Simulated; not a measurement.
# How long does r²SCAN take for Sn3GeP?

The system is a crystal of composition Sn3GeP. A run at the r²SCAN level (5 atoms, 12×12×12 k mesh) finished in 69 s, on 1 thread of an Intel Xeon 6975P-C (Granite Rapids). Every run below took under five minutes.

Cell: 5 atoms, space group R3m, edges of 11.366 Å, angles of 18.1°, 24.73 Å³ per atom. Single points with forces and stress, computed with an electronic-structure code. Settings: a 12×12×12 k mesh; no spin polarisation. Hardware for each run: 1 thread of an Intel Xeon 6975P-C (Granite Rapids).

| Method | Basis | Gap (eV) | Pressure (GPa) | Largest force (eV/Å) | Wall time | Notes |
| --- | --- | --- | --- | --- | --- | --- |
| PBE | PAW, 420 eV | none | 0.0 | 0.003 | 3.2 min | also bands on a path, DOS, Bader charges, populations and fields on a grid |
| r²SCAN | PAW, 500 eV | none | −1.3 | 0.261 | 69 s |  |

No cost ratio is given, since the runs differ in settings.

The r²SCAN run was launched with `dft run input.yaml --threads 1 --pin off --max-ram 2560MiB --backend cpu --events-out ev --progress --plain --runs-dir out`.

Times are wall-clock times, each measured once on a host shared with other jobs, which makes it rough. The times of the program are those of a development build of December 2026. The results hold for the settings shown, and need not be converged.
